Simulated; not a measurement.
# AlBH3SOCl at 5 levels of theory: results, times and hardware

AlBH3SOCl has 8 atoms, and is taken here as neutral and with spin multiplicity 1. A run at the RPA@PBE/def2-SVPD level (145 basis functions) took 14 s, on 1 thread of an Intel Xeon at 2.7 GHz.

Neighbour distances include: Al–S 2.21 Å, B–Cl 1.60 Å, Al–O 1.88 Å, B–O 1.21 Å. Single points, run with an electronic-structure code. Settings: def2-SVPD (145 functions). Hardware for each run: 1 thread of an Intel Xeon at 2.7 GHz.

| Method | Energy (hartree) | Correlation energy (hartree) | Wall time | Notes |
| --- | --- | --- | --- | --- |
| BLYP-D3(BJ) | −1202.39371 | – | 4.8 s |  |
| SVWN5 | −1197.68105 | – | 2.1 s |  |
| r²SCANh | −1202.26517 | – | 9.0 s |  |
| ωB97X-V | −1202.21100 | – | 17 s |  |
| RPA@PBE | −1200.94459 | −1.02971 | 14 s | 17 frozen orbitals |

With matching settings and hardware, ωB97X-V took about 3.5 times as long as BLYP-D3(BJ), and RPA@PBE about 2.8 times.

The RPA@PBE run was launched with `dft run in.yaml --threads 1 --pin off --max-ram 2610MiB --events-out events.jsonl --progress --plain --runs-dir runs`.

Times are wall-clock times, each measured once on a shared host, where other jobs can slow it. The times of the program are those of a development build of December 2026. Unless noted, its times include a search for a lower state from other starts. Results belong to these settings; their convergence is not shown here.
